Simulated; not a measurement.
# The cost of calculations on C4H9NO2S

C4H9NO2S (SMILES COCC(S)C(N)=O) has 17 atoms, and is taken here as neutral and with spin multiplicity 1. A run at the CCSD(T)/def2-SVP level (161 basis functions) took 38 s, on 4 threads of an Intel Xeon Platinum 8488C (Sapphire Rapids).

Neighbour distances include: C–S 1.83 Å, C–O 1.23 to 1.42 Å, C–N 1.36 Å, C–C 1.53 to 1.55 Å. Single points, run with an electronic-structure code. Each run used 4 threads of an Intel Xeon Platinum 8488C (Sapphire Rapids).

| Method | Basis | Energy (hartree) | Correlation energy (hartree) | Wall time | Notes |
| --- | --- | --- | --- | --- | --- |
| MP2 | def2-TZVPP (385 functions) | −760.10085 | −1.53411 | 9.6 s | 12 frozen orbitals |
| CCSD(T) | def2-SVP (161 functions) | −759.34419 | −1.33223 | 38 s | 12 frozen orbitals |

No cost ratio is given, since the runs differ in settings.

Another geometry was used too. Neighbour distances include: C–S 1.83 Å, C–O 1.21 to 1.41 Å, C–N 1.34 Å, C–C 1.53 to 1.54 Å. Single point, computed with an electronic-structure code. Settings: def2-SVP (161 functions); no search from other starts. r²SCAN-D4 took 2.1 s on 4 threads of an Intel Xeon Platinum 8488C (Sapphire Rapids). Result: energy −760.61847 hartree.

The CCSD(T)/def2-SVP run was launched with `dft run input.yaml --threads 4 --pin off --max-ram 7830MiB --events-out events.jsonl --progress --plain --runs-dir runs`.

Each time is the wall time of a single run on a shared host, where other jobs can slow it. The times of the program are those of a development build of December 2026. Unless noted, its times include a search for a lower state from other starts. The results hold for the settings shown, and need not be converged.
